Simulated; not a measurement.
# C6H7Al at 2 levels of theory: results, times and hardware

C6H7Al has 14 atoms, and is taken here as neutral and with spin multiplicity 1. A run at the CCSD(T)/def2-SVP level (137 basis functions) took 19 s, on 4 threads of an Arm Neoverse V1. Every run below took under a minute.

Neighbour distances: Al–C 1.95 to 2.37 Å, C–C 1.29 to 1.52 Å, Al–H 1.58 Å, C–H 1.09 to 1.11 Å. Single points, computed with an electronic-structure code. Hardware for each run: 4 threads of an Arm Neoverse V1.

| Method | Basis | Energy (hartree) | Correlation energy (hartree) | Wall time | Notes |
| --- | --- | --- | --- | --- | --- |
| MP2 | def2-TZVPP (326 functions) | −474.23581 | −1.03454 | 9.0 s | 11 frozen orbitals |
| CCSD(T) | def2-SVP (137 functions) | −473.81183 | −0.94951 | 19 s | 11 frozen orbitals |

No ratio is drawn from the two times, since the runs differ in settings.

The CCSD(T)/def2-SVP run was launched with `dft run input.yaml --threads 4 --pin off --max-ram 7830MiB --events-out events.jsonl --progress --plain --runs-dir runs`.

Each time is the wall time of a single run on a shared host, where other jobs can slow it. The times of the program are those of a development build of December 2026. Unless noted, its times include a search for a lower state from other starts. The results hold for the settings shown, and need not be converged.
